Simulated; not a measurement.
# C5H4N2Se: results and run times by method

C5H4N2Se (SMILES N#Cc1c[se]c(N)c1) has 12 atoms, and is taken here as neutral and with spin multiplicity 1. A run at the CCSD(T)/def2-SVP level (150 basis functions) finished in 51 s, on 4 threads of an Arm Neoverse V1. Every run below took under a minute.

Neighbour distances include: C–Se 1.87 to 1.90 Å, C–N 1.16 to 1.38 Å, C–C 1.37 to 1.44 Å, N–H 1.01 to 1.02 Å. Single points, computed with an electronic-structure code. Each run used 4 threads of an Arm Neoverse V1.

| Method | Basis | Energy (hartree) | Correlation energy (hartree) | Wall time | Notes |
| --- | --- | --- | --- | --- | --- |
| MP2 | def2-TZVPP (321 functions) | −2701.93070 | −1.44774 | 12 s | 16 frozen orbitals |
| CCSD(T) | def2-SVP (150 functions) | −2701.12029 | −1.27779 | 51 s | 16 frozen orbitals |

No ratio is drawn from the two times, since the runs differ in settings.

Another geometry was used too. Neighbour distances include: C–Se 1.86 to 1.89 Å, C–N 1.15 to 1.38 Å, C–C 1.36 to 1.43 Å, N–H 1.01 Å. Single point, computed with an electronic-structure code. Settings: def2-SVP (150 functions); no search from other starts. r²SCAN-D4 took 2.6 s on 4 threads of an Arm Neoverse V1. Result: energy −2703.26921 hartree.

The CCSD(T)/def2-SVP run was launched with `dft run input.yaml --threads 4 --pin off --max-ram 7830MiB --events-out events.jsonl --progress --plain --runs-dir runs`.

Times are wall-clock times, each measured once on a shared host, where other jobs can slow it. The times of the program are those of a development build of December 2026. Unless noted, its times include a search for a lower state from other starts. Results belong to these settings; their convergence is not shown here.
